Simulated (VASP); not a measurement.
# BeSb: results and run times by method

The system is a crystal of composition BeSb. A run at the r²SCAN level (4 atoms, 10×10×5 k mesh) took 5.7 min in VASP, with 1 MPI rank on an AMD EPYC (Zen 5).

Starting cell: 8 atoms, space group P6_3mc, edges of 3.774, 3.774 and 12.362 Å, angles of 90°, 90° and 120°, 19.06 Å³ per atom. Relaxation of cell and atoms, computed with VASP 6.6.1. Settings: plane waves to 600 eV with PAW (Be, Sb); a 6×6×2 k mesh; no spin polarisation. PBE-D3(BJ) took 13 min with 1 MPI rank on an AMD EPYC (Zen 5). Result: relaxed volume 19.97 Å³/atom, no gap.

Another cell: 4 atoms, space group P6_3mc, edges of 4.053, 4.053 and 6.572 Å, angles of 90°, 90° and 60°, 23.37 Å³ per atom. Single point with forces, stress and fields on a grid, run with VASP 6.6.1. Settings: plane waves to 660 eV with PAW (Be, Sb); a 10×10×5 k mesh; no spin polarisation. r²SCAN took 5.7 min with 1 MPI rank on an AMD EPYC (Zen 5). Result: no gap, pressure −2.1 GPa, largest force 0.211 eV/Å.

The time of r²SCAN includes a first step with PBE, which took 86 s.

Each step of the r²SCAN run was launched with `mpirun -np 1 vasp_std > vasp.out`.

Times are wall-clock times, each measured once on a host shared with other jobs, which makes it rough. The results hold for the settings shown, and need not be converged.
